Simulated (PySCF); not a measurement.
# The cost of calculations on C6H9NO2

C6H9NO2 (SMILES C=COC(=C)N(C)C=O) has 18 atoms, and is taken here as neutral and with spin multiplicity 1. An NMR calculation at the PBE0/pcSseg-1 level (198 basis functions) needed 33 s in PySCF, on 1 thread of an Arm Neoverse V2.

Neighbour distances: C–O 1.21 to 1.37 Å, C–N 1.36 to 1.45 Å, C–C 1.32 to 1.33 Å, C–H 1.07 to 1.10 Å. NMR calculations with field gradients, run with PySCF 2.14.0 (with in-house routines). Settings: pcSseg-1 (198 functions); density fitting. Each run used 1 thread of an Arm Neoverse V2.

| Method | Mean C shielding (ppm) | Mean H shielding (ppm) | HOMO–LUMO gap (eV) | Wall time | Notes |
| --- | --- | --- | --- | --- | --- |
| BP86 | 70.8 | 27.02 | 4.24 | 41 s | also a triplet excitation |
| PBE0 | 73.2 | 27.00 | 6.36 | 33 s |  |

No ratio is drawn from the two times, since the runs differ in settings.

Times are wall-clock times, each measured once on a host shared with other jobs, which makes it rough. The results hold for the settings shown, and need not be converged.
